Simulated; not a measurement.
# What HF and r²SCAN cost for C3H4Be

C3H4Be has 8 atoms, and is taken here as neutral and with spin multiplicity 1. A run at the r²SCAN-D4/def2-SVP level (71 basis functions) needed 1.7 s, on 1 thread of an Arm Neoverse V2. Every run below took under ten seconds.

Neighbour distances: C–C 1.30 to 1.54 Å, Be–C 1.63 to 2.07 Å, C–H 1.06 to 1.09 Å, Be–H 1.27 Å. Single points, run with an electronic-structure code. Each one ran with 1 thread of an Arm Neoverse V2.
- r²SCAN-D4 (def2-SVP, 71 functions; no search from other starts): 1.7 s; energy −131.13749 hartree
- HF (STO-3G, 24 functions): 0.11 s; energy −128.81734 hartree

No cost ratio is given, since the runs differ in settings.

The r²SCAN-D4/def2-SVP run was launched with `dft run input.yaml --threads 1 --pin off --max-ram 2610MiB --events-out events.jsonl --progress --plain --runs-dir runs`.

Times are wall-clock times, each measured once on a shared host, where other jobs can slow it. The program was a development build of December 2026, and later builds may differ in speed. Unless noted, its times include a search for a lower state from other starts. Results belong to these settings; their convergence is not shown here.
